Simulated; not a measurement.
# Ni16O: results and run times by method

The system is a slab of composition Ni16O. A run at the r²SCAN level (17 atoms, 7×7×1 k mesh) finished in 51 s, on one NVIDIA H100 GPU and 2 threads of an AMD EPYC 7R13 (Zen 3). Every run below took under a minute.

Cell: 17 atoms, edges of 4.978, 4.978 and 21.780 Å, angles of 90°. Single points with forces, computed with an electronic-structure code. Settings: a 7×7×1 k mesh; spin-polarised. Each one ran with one NVIDIA H100 GPU and 2 threads of an AMD EPYC 7R13 (Zen 3).

| Method | Basis | Gap (eV) | Largest force (eV/Å) | Net moment (μB) | Wall time |
| --- | --- | --- | --- | --- | --- |
| PBE | PAW, 420 eV | none | 0.535 | 11.22 | 9.4 s |
| revPBE-D3(BJ) | PAW, 420 eV | none | 0.361 | 11.34 | 14 s |
| r²SCAN | PAW, 500 eV | none | 0.672 | 13.02 | 51 s |

No ratio to PBE is drawn for r²SCAN, since the runs differ in settings.

Each time is the wall time of a single run on a shared host, where other jobs can slow it. Other jobs may have used the GPU too. The program was a development build of December 2026, and later builds may differ in speed. Results belong to these settings; their convergence is not shown here.
